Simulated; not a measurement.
# C6H18Cl3CrN2: results and run times by method

C6H18Cl3CrN2 has 30 atoms, and is taken here as neutral and with spin multiplicity 2. A run at the RPA@PBE/def2-TZVP level (512 basis functions) took 14 s, on one NVIDIA H100 GPU and 2 threads of an AMD EPYC 7R13 (Zen 3), building on an earlier run.

Neighbour distances: Cr–Cl 2.23 to 2.26 Å, Cr–N 2.17 Å, C–N 1.48 Å, C–H 1.10 to 1.11 Å. Single points, computed with an electronic-structure code. Settings: unrestricted; no search from other starts. Hardware for each run: one NVIDIA H100 GPU and 2 threads of an AMD EPYC 7R13 (Zen 3).

| Method | Basis | Energy (hartree) | Correlation energy (hartree) | Wall time | Notes |
| --- | --- | --- | --- | --- | --- |
| PBE-D4 | def2-TZVP (512 functions) | −2773.16493 | – | 7.0 s | density fitting; started from an earlier run |
| r²SCAN-D4 | def2-TZVP (512 functions) | −2774.08789 | – | 13 s | density fitting; started from an earlier run |
| HF | STO-3G (103 functions) | −2738.86871 | – | 4.1 s |  |
| CAM-B3LYP-D4 | def2-TZVP (512 functions) | −2774.31803 | – | 13 s | density fitting; started from an earlier run |
| HSE06-D4 | def2-TZVP (512 functions) | −2773.27044 | – | 11 s | density fitting; started from an earlier run |
| PBE0-D4 | def2-TZVP (512 functions) | −2773.32508 | – | 10 s | density fitting; started from an earlier run |
| PBE-QIDH | def2-TZVP (512 functions) | −2772.82416 | – | 13 s | 28 frozen orbitals; density fitting; started from an earlier run |
| MP2 | def2-TZVP (512 functions) | −2771.11356 | −2.43733 | 22 s | 28 frozen orbitals; started from an earlier run |
| RPA@PBE | def2-TZVP (512 functions) | −2772.50759 | −4.06813 | 14 s | 28 frozen orbitals; started from an earlier run |

No ratio to PBE-D4/def2-TZVP is drawn for the higher levels, because of different settings or a start from an earlier run. ⟨S²⟩ of the unrestricted determinant reaches 1.75, against 0.75 for a pure spin state.

The RPA@PBE/def2-TZVP run was launched with `dft run in.yaml --threads 2 --pin off --events-out ev --progress --plain --max-ram 20480MiB --backend cuda --devices 0, --max-vram 18GiB`.

Each time is the wall time of a single run on a shared host, where other jobs can slow it. Other jobs may have used the GPU too. The times of the program are those of a development build of December 2026. The results hold for the settings shown, and need not be converged.
